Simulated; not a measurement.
C2H6AlNO at 8 levels of theory: results, times and hardware

C2H6AlNO has 11 atoms, and is taken here as neutral and with spin multiplicity 1. A run at the CCSD(T)/def2-TZVPP level (250 basis functions) finished in 92 s, on 4 threads of an Arm Neoverse V2. Every run below took under five minutes.

Neighbour distances include: Al–N 1.96 Å, Al–C 2.01 Å, C–O 1.22 Å, C–N 1.49 Å. Single points, computed with an electronic-structure code. Hardware for each run: 4 threads of an Arm Neoverse V2.

Method     Basis                       Energy (hartree)  Correlation energy (hartree)  HOMO–LUMO gap (eV)  Dipole (D)  Wall time  Notes
PBE-D4     def2-TZVPP (250 functions)  −451.93527        –                             4.32                3.20        2.4 s      also forces
r²SCAN-D4  def2-TZVPP (250 functions)  −452.17551        –                             4.83                3.28        3.5 s      also forces
PBE0-D4    def2-TZVPP (250 functions)  −451.96569        –                             6.60                –           2.2 s
ωB97M-V    def2-TZVPP (250 functions)  −452.21538        –                             10.47               3.22        8.5 s      also forces
ωB97X-V    def2-TZVPP (250 functions)  −452.20848        –                             10.88               –           6.0 s
B2PLYP     def2-TZVPP (250 functions)  −452.03308        –                             –                   –           4.2 s      9 frozen orbitals
MP2        def2-QZVPP (478 functions)  −451.47621        −0.91772                      –                   –           16 s       9 frozen orbitals
CCSD(T)    def2-TZVPP (250 functions)  −451.46837        −0.92668                      –                   –           92 s       9 frozen orbitals

At the same numerical settings on the same kind of machine, r²SCAN-D4/def2-TZVPP took about 1.4 times as long as PBE-D4/def2-TZVPP, and ωB97M-V/def2-TZVPP about 3.5 times. No ratio to PBE-D4/def2-TZVPP is drawn for the other higher levels, since the runs differ in settings.

The CCSD(T)/def2-TZVPP run was launched with:
    dft run in.yaml --threads 4 --pin off --events-out ev --progress --plain --max-ram 10444MiB

Each time is the wall time of a single run on a host shared with other jobs, which makes it rough. The times of the program are those of a development build of December 2026. Unless noted, its times include a search for a lower state from other starts. The results hold for the settings shown, and need not be converged.
